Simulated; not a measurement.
The cost of calculations on Sn4TeSe3

The system is a crystal of composition Sn4TeSe3. A run at the HSE06 level (8 atoms, 4×4×2 k mesh) took 6.8 min, on 4 threads of an Arm Neoverse V1. Every run below took under ten minutes.

Cell: 8 atoms, space group Pm, edges of 4.672, 4.195 and 11.707 Å, angles of 90°, 28.68 Å³ per atom. Single points with forces, stress and bands on a path, run with an electronic-structure code. Settings: no spin polarisation. Each run used 4 threads of an Arm Neoverse V1.

Method  Basis        k mesh  Gap (eV)  Pressure (GPa)  Largest force (eV/Å)  Wall time  Notes
PBE     PAW, 420 eV  6×6×2   0.58      1.9             0.211                 41 s       also fields on a grid
r²SCAN  PAW, 500 eV  6×6×2   0.77      0.9             0.025                 39 s
HSE06   PAW, 420 eV  4×4×2   1.01      0.4             0.069                 6.8 min
PBE0    PAW, 420 eV  4×4×2   1.58      0.4             0.104                 6.9 min

No ratio to PBE is drawn for r²SCAN, HSE06 or PBE0, since the runs differ in settings.

Starting cell: 8 atoms, space group Pm, edges of 4.446, 4.232 and 11.614 Å, angles of 90°, 89.7° and 90°, 27.32 Å³ per atom. Relaxation of cell and atoms, computed with an electronic-structure code. Settings: plane waves to 500 eV with PAW; a 6×6×2 k mesh; no spin polarisation. r²SCAN+rVV10 took 6.8 min on 4 threads of an Arm Neoverse V1. Result: relaxed volume 28.67 Å³/atom, gap 0.75 eV.

The HSE06 run was launched with:
    dft run input.yaml --threads 4 --pin off --max-ram 5529MiB --backend cpu --events-out ev --progress --plain --runs-dir out

Each time is the wall time of a single run on a shared host, where other jobs can slow it. The times of the program are those of a development build of December 2026. Gaps are read on the k mesh, which can miss the band edges. The results hold for the settings shown, and need not be converged.
